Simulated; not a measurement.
# The cost of calculations on CH4Al2N

CH4Al2N (SMILES [AlH2][N+]1=[C][AlH2-]1) has 8 atoms, and is taken here as neutral and with spin multiplicity 2. A run at the r²SCAN-D4/def2-SVP level (84 basis functions) needed 3.6 s, on 2 threads of an Arm Neoverse V1.

Neighbour distances: Al–N 1.83 to 2.07 Å, Al–C 2.00 Å, C–N 1.26 Å, Al–H 1.54 to 1.55 Å. Single points, computed with an electronic-structure code. Settings: unrestricted. Each run used 2 threads of an Arm Neoverse V1.
- r²SCAN-D4 (def2-SVP, 84 functions; no search from other starts): 3.6 s; energy −579.71071 hartree
- HF (STO-3G, 32 functions): 0.34 s; energy −571.44274 hartree

No ratio is drawn from the two times, since the runs differ in settings.

The r²SCAN-D4/def2-SVP run was launched with `dft run input.yaml --threads 2 --pin off --max-ram 4350MiB --events-out events.jsonl --progress --plain --runs-dir runs`.

Each time is the wall time of a single run on a host shared with other jobs, which makes it rough. The program was a development build of December 2026, and later builds may differ in speed. Unless noted, its times include a search for a lower state from other starts. The results hold for the settings shown, and need not be converged.
